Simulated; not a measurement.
# C3H9CuFP at 11 levels of theory: results, times and hardware

C3H9CuFP (SMILES C[P+](C)(C)[Cu-][F]) has 15 atoms, and is taken here as neutral and with spin multiplicity 1. A run at the CCSD(T)/def2-TZVPP level (356 basis functions) took 8.5 s, on one NVIDIA H100 GPU and 2 threads of an AMD EPYC 7R13 (Zen 3).

Neighbour distances: Cu–P 2.14 Å, Cu–F 1.77 Å, C–P 1.82 Å, C–H 1.09 Å. Single points, computed with an electronic-structure code. Hardware for each run: one NVIDIA H100 GPU and 2 threads of an AMD EPYC 7R13 (Zen 3).

| Method | Basis | Energy (hartree) | Correlation energy (hartree) | HOMO–LUMO gap (eV) | Dipole (D) | Wall time | Notes |
| --- | --- | --- | --- | --- | --- | --- | --- |
| BLYP-D4 | def2-TZVPP (356 functions) | −2201.69064 | – | 4.47 | – | 1.8 s |  |
| revPBE-D4 | def2-TZVPP (356 functions) | −2201.45409 | – | 4.43 | – | 2.0 s |  |
| B97M-V | def2-TZVPP (356 functions) | −2201.19202 | – | 4.63 | – | 2.9 s |  |
| r²SCAN-D4 | def2-TZVPP (356 functions) | −2201.50300 | – | 4.74 | 8.32 | 2.6 s | also forces |
| CAM-B3LYP-D4 | def2-TZVPP (356 functions) | −2201.67605 | – | 9.06 | – | 2.3 s |  |
| HSE06-D4 | def2-TZVPP (356 functions) | −2201.01425 | – | 5.87 | – | 2.3 s |  |
| PBE0-D4 | def2-TZVPP (356 functions) | −2201.03715 | – | 6.66 | – | 2.1 s |  |
| PBE-QIDH | def2-TZVPP (356 functions) | −2200.66061 | – | – | – | 2.9 s | 18 frozen orbitals |
| MP2 | def2-QZVPP (668 functions) | −2199.77915 | −1.60742 | – | – | 5.0 s | 18 frozen orbitals |
| RPA@PBE | def2-TZVPP (356 functions) | −2200.23686 | −2.23646 | – | – | 4.0 s | 18 frozen orbitals |
| CCSD(T) | def2-TZVPP (356 functions) | −2199.64238 | −1.53220 | – | – | 8.5 s | 18 frozen orbitals |

No ratio to BLYP-D4/def2-TZVPP is drawn for the higher levels, because of different settings or a GPU on a shared host.

The CCSD(T)/def2-TZVPP run was launched with `dft run in.yaml --threads 2 --pin off --events-out ev --progress --plain --max-ram 20480MiB --backend cuda --devices 0, --max-vram 18GiB`.

Each time is the wall time of a single run on a host shared with other jobs, which makes it rough. Other jobs may have used the GPU too. The times of the program are those of a development build of December 2026. Unless noted, its times include a search for a lower state from other starts. The results hold for the settings shown, and need not be converged.
